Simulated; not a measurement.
CH5NSi2 at 11 levels of theory: results, times and hardware

CH5NSi2 (SMILES [SiH3][SiH]1C=N1) has 9 atoms, and is taken here as neutral and with spin multiplicity 1. A run at the CCSD(T)/def2-TZVPP level (216 basis functions) finished in 67 s, on 2 threads of an Arm Neoverse V1.

Neighbour distances include: Si–Si 2.32 Å, Si–N 1.82 Å, Si–C 1.79 Å, C–N 1.27 Å. Single points, computed with an electronic-structure code. Hardware for each run: 2 threads of an Arm Neoverse V1.

Method        Basis                       Energy (hartree)  Correlation energy (hartree)  HOMO–LUMO gap (eV)  Dipole (D)  Wall time  Notes
LDA           def2-TZVPP (216 functions)  −671.68718        –                             3.37                –           1.6 s
BLYP-D4       def2-TZVPP (216 functions)  −674.81725        –                             3.50                –           2.5 s
B97M-V        def2-TZVPP (216 functions)  −674.68580        –                             4.03                –           12 s
r²SCAN-D4     def2-TZVPP (216 functions)  −674.73303        –                             3.89                1.68        5.5 s      also forces
CAM-B3LYP-D4  def2-TZVPP (216 functions)  −674.80519        –                             8.05                –           4.0 s
HSE06-D4      def2-TZVPP (216 functions)  −674.46811        –                             4.90                –           3.9 s
PBE0-D4       def2-TZVPP (216 functions)  −674.48679        –                             5.68                –           3.5 s
PBE-QIDH      def2-TZVPP (216 functions)  −674.29085        –                             –                   –           7.0 s      12 frozen orbitals
MP2           def2-QZVPP (404 functions)  −673.74134        −0.63678                      –                   –           21 s       12 frozen orbitals
RPA@PBE       def2-TZVPP (216 functions)  −674.06382        −1.03615                      –                   –           6.0 s      12 frozen orbitals
CCSD(T)       def2-TZVPP (216 functions)  −673.75020        −0.66793                      –                   –           67 s       12 frozen orbitals

On like hardware and at like settings, PBE-QIDH/def2-TZVPP took about 4.5 times as long as LDA/def2-TZVPP, RPA@PBE/def2-TZVPP about 3.9 times and CCSD(T)/def2-TZVPP about 43 times. No ratio to LDA/def2-TZVPP is drawn for r²SCAN-D4/def2-TZVPP or MP2/def2-QZVPP, since the runs differ in settings.

The CCSD(T)/def2-TZVPP run was launched with:
    dft run in.yaml --threads 2 --pin off --events-out ev --progress --plain --max-ram 4352MiB

Times are wall-clock times, each measured once on a shared host, where other jobs can slow it. The times of the program are those of a development build of December 2026. Unless noted, its times include a search for a lower state from other starts. Results belong to these settings; their convergence is not shown here.
